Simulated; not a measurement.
# Timings for CH5Si2: r²SCAN and PBE0

CH5Si2 (SMILES [SiH2]=C[SiH2+]) has 8 atoms, and is taken here with a charge of +1 and with spin multiplicity 3, which need not be its ground state. A run at the PBE0/def2-TZVPD level (168 basis functions) needed 15 s, on 1 thread of an Intel Xeon at 2.5 GHz (Skylake/Cascade Lake).

Neighbour distances: Si–C 1.75 Å, Si–H 1.48 Å, C–H 1.10 Å. Single point, run with an electronic-structure code. Settings: def2-TZVPD (168 functions); unrestricted. PBE0 took 15 s on 1 thread of an Intel Xeon at 2.5 GHz (Skylake/Cascade Lake). Result: energy −619.39393 hartree.

Another geometry was used too. Neighbour distances: Si–C 1.81 Å, Si–H 1.45 Å, C–H 1.09 Å. Single point, computed with an electronic-structure code. Settings: def2-SVP (75 functions); unrestricted; no search from other starts. r²SCAN-D4 took 5.1 s on 1 thread of an Intel Xeon at 2.5 GHz (Skylake/Cascade Lake). Result: energy −619.37801 hartree.

The PBE0/def2-TZVPD run was launched with `dft run input.yaml --threads 1 --pin off --max-ram 2610MiB --events-out events.jsonl --progress --plain --runs-dir runs`.

Each time is the wall time of a single run on a shared host, where other jobs can slow it. The times of the program are those of a development build of December 2026. Unless noted, its times include a search for a lower state from other starts. The results hold for the settings shown, and need not be converged.
